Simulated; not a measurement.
# Ta2N4S at 2 levels of theory: results, times and hardware

The system is a crystal of composition Ta2N4S. A run at the r²SCAN level (7 atoms, 6×6×6 k mesh) took 2.1 min, on 1 thread of an Intel Xeon at 2.5 GHz (Skylake/Cascade Lake).

Cell: 7 atoms, space group Cm, edges of 4.830, 4.830 and 6.081 Å, angles of 100.2°, 100.2° and 96.4°, 19.42 Å³ per atom. Single points with forces and stress, computed with an electronic-structure code. Settings: no spin polarisation. Hardware for each run: 1 thread of an Intel Xeon at 2.5 GHz (Skylake/Cascade Lake).
- PBE (plane waves to 420 eV with PAW; 4×4×2 mesh): 11 s; gap 1.91 eV, pressure 0.0 GPa, largest force 0.010 eV/Å
- r²SCAN (plane waves to 500 eV with PAW; 6×6×6 mesh): 2.1 min; gap 2.22 eV, pressure −2.8 GPa, largest force 0.410 eV/Å

No cost ratio is given, since the runs differ in settings.

The r²SCAN run was launched with `dft run input.yaml --threads 1 --pin off --max-ram 2560MiB --backend cpu --events-out ev --progress --plain --runs-dir out`.

Times are wall-clock times, each measured once on a shared host, where other jobs can slow it. The program was a development build of December 2026, and later builds may differ in speed. Gaps are read on the k mesh, which can miss the band edges. Results belong to these settings; their convergence is not shown here.
